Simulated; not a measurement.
# Si18H28 at 8 levels of theory: results, times and hardware

Si18H28 has 46 atoms, and is taken here as neutral and with spin multiplicity 1. A run at the RPA@PBE/def2-SVP level (464 basis functions) took 15 s, on one NVIDIA H100 GPU and 2 threads of an AMD EPYC 7R13 (Zen 3), building on an earlier run.

Neighbour distances: Si–Si 2.35 to 2.39 Å, Si–H 1.51 to 1.52 Å. Single points, computed with an electronic-structure code. Settings: no search from other starts. Hardware for each run: one NVIDIA H100 GPU and 2 threads of an AMD EPYC 7R13 (Zen 3).

| Method | Basis | Energy (hartree) | Correlation energy (hartree) | HOMO–LUMO gap (eV) | Dipole (D) | Wall time | Notes |
| --- | --- | --- | --- | --- | --- | --- | --- |
| PBE-D4 | def2-TZVP (834 functions) | −5225.36871 | – | 4.11 | – | 13 s | density fitting; started from an earlier run |
| r²SCAN-D4 | def2-TZVP (834 functions) | −5227.53946 | – | 4.46 | 0.01 | 16 s | density fitting; started from an earlier run; also forces |
| HF | def2-TZVP (834 functions) | −5217.26314 | – | 11.02 | – | 6.5 s | density fitting; started from an earlier run |
| B3LYP-D4 | 6-31G (290 functions) | −5227.56084 | – | 6.02 | – | 9.0 s |  |
| BHLYP-D4 | def2-TZVP (834 functions) | −5228.06146 | – | 7.57 | – | 11 s | density fitting; started from an earlier run |
| PBE0-D4 | def2-TZVP (834 functions) | −5225.88974 | – | 5.77 | – | 11 s | density fitting; started from an earlier run |
| MP2 | def2-SVP (464 functions) | −5217.26204 | −1.79772 | – | – | 11 s | 90 frozen orbitals; started from an earlier run |
| RPA@PBE | def2-SVP (464 functions) | −5218.67801 | −3.43145 | – | – | 15 s | 90 frozen orbitals; started from an earlier run |

No ratio to PBE-D4/def2-TZVP is drawn for the higher levels, because of different settings or a start from an earlier run. A busy host probably lengthened the run of MP2/def2-SVP.

The RPA@PBE/def2-SVP run was launched with `dft run in.yaml --threads 2 --pin off --events-out ev --progress --plain --max-ram 32768MiB --backend cuda --devices 0, --max-vram 18GiB`.

Each time is the wall time of a single run on a host shared with other jobs, which makes it rough. Other jobs may have used the GPU too. The program was a development build of December 2026, and later builds may differ in speed. Results belong to these settings; their convergence is not shown here.
